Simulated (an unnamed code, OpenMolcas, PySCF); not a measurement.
# GeH3Br at 18 levels of theory: results, times and hardware

GeH3Br (SMILES [GeH3][Br]) has 5 atoms, and is taken here as neutral and with spin multiplicity 1. A run at the CCSD(T)/def2-TZVPP level (138 basis functions) finished in 9.5 s in the unnamed code, on 4 threads of an Arm Neoverse V2.

Neighbour distances: Ge–Br 2.31 Å, Ge–H 1.53 Å. Single points, run with the unnamed code. Each one ran with 4 threads of an Arm Neoverse V2.

| Method | Basis | Energy (hartree) | Correlation energy (hartree) | HOMO–LUMO gap (eV) | Dipole (D) | Wall time | Notes |
| --- | --- | --- | --- | --- | --- | --- | --- |
| LDA | def2-TZVPP (138 functions) | −4646.24089 | – | 5.31 | – | 0.40 s |  |
| BLYP-D4 | def2-TZVPP (138 functions) | −4653.07151 | – | 5.36 | – | 0.65 s |  |
| B97M-V | def2-TZVPP (138 functions) | −4652.14521 | – | 6.19 | – | 2.7 s |  |
| r²SCAN-D4 | def2-TZVPP (138 functions) | −4652.96837 | – | 6.09 | 1.88 | 1.6 s | also forces |
| HSE06-D4 | def2-TZVPP (138 functions) | −4652.43785 | – | 6.87 | – | 0.95 s |  |
| PBE0-D4 | def2-TZVPP (138 functions) | −4652.43346 | – | 7.64 | – | 0.85 s |  |
| r²SCANh-D4 | def2-TZVPP (138 functions) | −4652.96050 | – | 6.87 | – | 1.7 s |  |
| B2PLYP | def2-TZVPP (138 functions) | −4652.23762 | – | – | – | 1.4 s | 18 frozen orbitals |
| MP2 | def2-QZVPP (268 functions) | −4650.78098 | −1.12042 | – | – | 4.4 s | 18 frozen orbitals |
| RPA@PBE | def2-TZVPP (138 functions) | −4650.37124 | −0.84686 | – | – | 1.1 s | 18 frozen orbitals |
| CCSD(T) | def2-TZVPP (138 functions) | −4650.14356 | −0.57489 | – | – | 9.5 s | 18 frozen orbitals |

At the same numerical settings on the same kind of machine, B2PLYP/def2-TZVPP took about 0.55 times as long as B97M-V/def2-TZVPP, RPA@PBE/def2-TZVPP about 0.43 times and CCSD(T)/def2-TZVPP about 3.6 times. A ratio under one can come from fewer iterations or a quieter host. No ratio to B97M-V/def2-TZVPP is drawn for HSE06-D4/def2-TZVPP, PBE0-D4/def2-TZVPP or MP2/def2-QZVPP, because of different settings or a very short run.

Neighbour distances at the start: Ge–Br 2.31 Å, Ge–H 1.53 Å. Geometry optimisations, computed with the unnamed code. Settings: def2-TZVPP (138 functions).

| Method | Energy (hartree) | Correlation energy (hartree) | Dipole (D) | Wall time | Hardware | Notes |
| --- | --- | --- | --- | --- | --- | --- |
| PBE-D4 | −4652.28506 | – | 1.84 | 17 s | 2 threads, Intel Xeon at 2.5 GHz (Skylake/Cascade Lake) |  |
| r²SCAN-D4 | −4652.96838 | – | 1.90 | 27 s | 2 threads, Intel Xeon at 2.5 GHz (Skylake/Cascade Lake) |  |
| B3LYP-D4 | −4653.07781 | – | 1.97 | 36 s | 2 threads, Intel Xeon at 2.5 GHz (Skylake/Cascade Lake) |  |
| B2PLYP | −4652.23768 | – | – | 79 s | 2 threads, Intel Xeon at 2.5 GHz (Skylake/Cascade Lake) | 18 frozen orbitals |
| MP2 | −4650.10755 | −0.53916 | – | 62 s | 2 threads, Intel Xeon Platinum 8259CL (Cascade Lake) | 18 frozen orbitals |

No ratio to PBE-D4 is drawn for the higher levels, because of different hardware or settings or possibly different numbers of steps.

Neighbour distances: Ge–Br 2.31 Å, Ge–H 1.53 Å. Single points, run with PySCF 2.14.0.

| Method | Basis | Energy (hartree) | Correlation energy (hartree) | HOMO–LUMO gap (eV) | Dipole (D) | Notes |
| --- | --- | --- | --- | --- | --- | --- |
| PBE | aug-cc-pVDZ (99 functions) | −4652.22093 | – | 5.26 | 1.84 |  |
| r²SCAN | aug-cc-pVDZ (99 functions) | −4652.90474 | – | 5.94 | 1.94 |  |
| B3LYP | aug-cc-pVDZ (99 functions) | −4653.01114 | – | 6.79 | 1.93 |  |
| B2PLYP | aug-cc-pVDZ (99 functions) | −4652.09275 | – | – | – | 18 frozen orbitals |
| MP2 | def2-SVPD (103 functions) | −4649.46998 | −0.47911 | – | – | 18 frozen orbitals |
| CCSD(T) | aug-cc-pVDZ (99 functions) | −4649.81401 | −0.30819 | – | – | 18 frozen orbitals |

The geometry is the same as just above. Single points, run with OpenMolcas 26.06. Settings: aug-cc-pVDZ (99 functions). Each one ran with 1 thread of an Arm Neoverse V2.

| Method | Energy (hartree) | Correlation energy (hartree) | HOMO–LUMO gap (eV) | Dipole (D) | Notes |
| --- | --- | --- | --- | --- | --- |
| PBE | −4652.22092 | – | 5.26 | 1.84 | also forces |
| r²SCAN | −4652.90470 | – | 5.94 | 1.94 | also forces |
| HF | −4649.50583 | – | 12.11 | 2.19 | also forces |
| PBE0 | −4652.37158 | – | 7.32 | 1.96 | also forces |
| B2PLYP | −4652.09275 | – | – | – | 18 frozen orbitals |
| MP2 | −4649.77420 | −0.26838 | – | – | 18 frozen orbitals |
| CCSD(T) | −4649.81401 | −0.30819 | – | – | 18 frozen orbitals; Cholesky decomposition |

The CCSD(T)/def2-TZVPP run was launched with `dft run in.yaml --threads 4 --pin off --events-out ev --progress --plain --max-ram 10444MiB`.

Each time is the wall time of a single run on a host shared with other jobs, which makes it rough. The unnamed code was a development build of December 2026, and later builds may differ in speed. Unless noted, its times include a search for a lower state from other starts. The results hold for the settings shown, and need not be converged.
